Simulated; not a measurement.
# SiSbNS: results and run times by method

SiSbNS (SMILES [Si]=[N][Sb]=[S]) has 4 atoms, and is taken here as neutral and with spin multiplicity 3, which need not be its ground state. A run at the PBE0/def2-TZVPD level (182 basis functions) needed 47 s, on 1 thread of an Arm Neoverse V1. Every run below took under a minute.

Neighbour distances: Sb–S 2.43 Å, Sb–N 1.97 Å, Si–N 1.61 Å. Single points, run with an electronic-structure code. Settings: unrestricted. Each run used 1 thread of an Arm Neoverse V1.
- r²SCAN-D4 (def2-SVP, 76 functions; no search from other starts; core potential): 5.4 s; energy −982.39033 hartree
- HF (STO-3G, 50 functions): 8.1 s; energy −6983.84600 hartree

No ratio is drawn from the two times, since the runs differ in settings. ⟨S²⟩ of the unrestricted determinant reaches 2.40, against 2.00 for a pure spin state.

Another geometry was used too. Neighbour distances: Sb–S 2.25 Å, Sb–N 2.03 Å, Si–N 1.59 Å. Single point, computed with an electronic-structure code. Settings: def2-TZVPD (182 functions); unrestricted; core potential. PBE0 took 47 s on 1 thread of an Arm Neoverse V1. Result: energy −982.37275 hartree.

The PBE0/def2-TZVPD run was launched with `dft run input.yaml --threads 1 --pin off --max-ram 2610MiB --events-out events.jsonl --progress --plain --runs-dir runs`.

Each time is the wall time of a single run on a shared host, where other jobs can slow it. The times of the program are those of a development build of December 2026. Unless noted, its times include a search for a lower state from other starts. Results belong to these settings; their convergence is not shown here.
